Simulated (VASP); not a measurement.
# The cost of calculations on SeF

The system is a crystal of composition SeF. A run at the PBE0 level (2 atoms, 4×4×4 k mesh) took 1.8 min in VASP, with 1 MPI rank on an Intel Xeon Platinum 8488C (Sapphire Rapids).

Cell: 2 atoms, space group Fm-3m, edges of 3.571 Å, angles of 60°, 16.11 Å³ per atom. Single points, run with VASP 6.6.1. Settings: no spin polarisation.
- PBE (plane waves to 600 eV with PAW (F, Se); 11×11×11 mesh): 26 s with 1 MPI rank on an Intel Xeon; no gap, pressure 6.0 GPa
- PBE0 (plane waves to 520 eV with PAW (F, Se); 4×4×4 mesh): 1.8 min with 1 MPI rank on an Intel Xeon Platinum 8488C (Sapphire Rapids); no gap, pressure 1.9 GPa

No ratio is drawn from the two times, since the runs differ in hardware and settings. The time of PBE0 includes a first step with PBE, which took 3.8 s.

Each step of the PBE0 run was launched with `mpirun -np 1 vasp_std > vasp.out`.

Times are wall-clock times, each measured once on a host shared with other jobs, which makes it rough. The 4×4×4 mesh is coarse, and a denser one would cost more. Results belong to these settings; their convergence is not shown here.
